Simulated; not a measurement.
# What PBE and CCSD(T) cost for BAsH

BAsH has 3 atoms, and is taken here as neutral and with spin multiplicity 2. A run at the CCSD(T)/def2-QZVPP level (176 basis functions) finished in 75 s, on 1 thread of an Arm Neoverse V1. Every run below took under five minutes.

Neighbour distances: B–As 1.80 Å, As–H 1.70 Å, B–H 1.39 Å. Single points, computed with an electronic-structure code. Settings: def2-QZVPP (176 functions). Each one ran with 1 thread of an Arm Neoverse V1.

| Method | Energy (hartree) | Correlation energy (hartree) | Wall time | Notes |
| --- | --- | --- | --- | --- |
| BLYP | −2261.29852 | – | 11 s | unrestricted |
| PBE | −2260.88175 | – | 9.0 s | unrestricted |
| B97M-V | −2260.84758 | – | 18 s | unrestricted |
| r²SCAN | −2261.22991 | – | 11 s | unrestricted |
| HF | −2259.40095 | – | 15 s | unrestricted |
| B3LYP | −2261.29980 | – | 7.5 s | unrestricted |
| PBE0 | −2260.94405 | – | 7.0 s | unrestricted |
| ωB97M-V | −2261.10803 | – | 22 s | unrestricted |
| B2PLYP | −2260.81514 | – | 13 s | 15 frozen orbitals; unrestricted |
| CCSD(T) | −2259.65502 | −0.26026 | 75 s | 15 frozen orbitals; restricted open-shell |

No ratio to PBE is drawn for the higher levels, because of different settings or searches for a lower state. ⟨S²⟩ of the unrestricted determinant reaches 0.98, against 0.75 for a pure spin state.

The CCSD(T) run was launched with `dft run in.yaml --threads 1 --pin off --events-out ev --progress --plain --max-ram 2393MiB`.

Times are wall-clock times, each measured once on a host shared with other jobs, which makes it rough. The times of the program are those of a development build of December 2026. Unless noted, its times include a search for a lower state from other starts. Results belong to these settings; their convergence is not shown here.
